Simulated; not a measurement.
# Timings for C10H12HfO2: LDA, CCSD(T) and more

C10H12HfO2 (SMILES [OH][Hf]12345678([OH])([CH]9[CH]1[CH]2[CH]3[CH]94)[CH]1[CH]5[CH]6[CH]7[CH]18) has 25 atoms, and is taken here as neutral and with spin multiplicity 1. A run at the CCSD(T)/def2-TZVPP level (596 basis functions) took 98 s, on one NVIDIA H100 GPU and 11 threads of an AMD EPYC 7R13 (Zen 3). Every run below took under five minutes.

Neighbour distances include: Hf–O 1.99 Å, Hf–C 2.54 to 2.56 Å, C–C 1.41 to 1.42 Å, O–H 0.96 Å. Single points, computed with an electronic-structure code. Settings: core potential. Each one ran with one NVIDIA H100 GPU and 11 threads of an AMD EPYC 7R13 (Zen 3).

| Method | Basis | Energy (hartree) | Correlation energy (hartree) | HOMO–LUMO gap (eV) | Dipole (D) | Wall time | Notes |
| --- | --- | --- | --- | --- | --- | --- | --- |
| LDA | def2-TZVPP (596 functions) | −582.40124 | – | 4.58 | – | 8.0 s |  |
| revPBE-D4 | def2-TZVPP (596 functions) | −587.10371 | – | 4.68 | – | 6.0 s |  |
| B97M-V | def2-TZVPP (596 functions) | −587.14541 | – | 5.10 | – | 7.5 s |  |
| r²SCAN-D4 | def2-TZVPP (596 functions) | −586.88786 | – | 5.02 | 0.88 | 5.5 s | also forces |
| HSE06-D4 | def2-TZVPP (596 functions) | −586.50209 | – | 5.81 | – | 9.0 s |  |
| LC-ωPBE | def2-TZVPP (596 functions) | −586.80457 | – | 11.13 | – | 6.0 s |  |
| PBE0-D4 | def2-TZVPP (596 functions) | −586.53435 | – | 6.57 | – | 3.7 s |  |
| B2PLYP | def2-TZVPP (596 functions) | −586.60302 | – | – | – | 7.5 s | 12 frozen orbitals |
| MP2 | def2-QZVPP (1125 functions) | −585.91548 | −2.65562 | – | – | 11 s | 12 frozen orbitals |
| RPA@PBE | def2-TZVPP (596 functions) | −586.88999 | −3.78799 | – | – | 9.0 s | 12 frozen orbitals |
| CCSD(T) | def2-TZVPP (596 functions) | −585.84143 | −2.60490 | – | – | 98 s | 12 frozen orbitals |

No ratio to LDA/def2-TZVPP is drawn for the higher levels, because of different settings or a GPU on a shared host.

The CCSD(T)/def2-TZVPP run was launched with `dft run in.yaml --threads 11 --pin off --events-out ev --progress --plain --max-ram 174080MiB --backend cuda --devices 0, --max-vram 75GiB`.

Each time is the wall time of a single run on a shared host, where other jobs can slow it. The program was a development build of December 2026, and later builds may differ in speed. Unless noted, its times include a search for a lower state from other starts. Results belong to these settings; their convergence is not shown here.
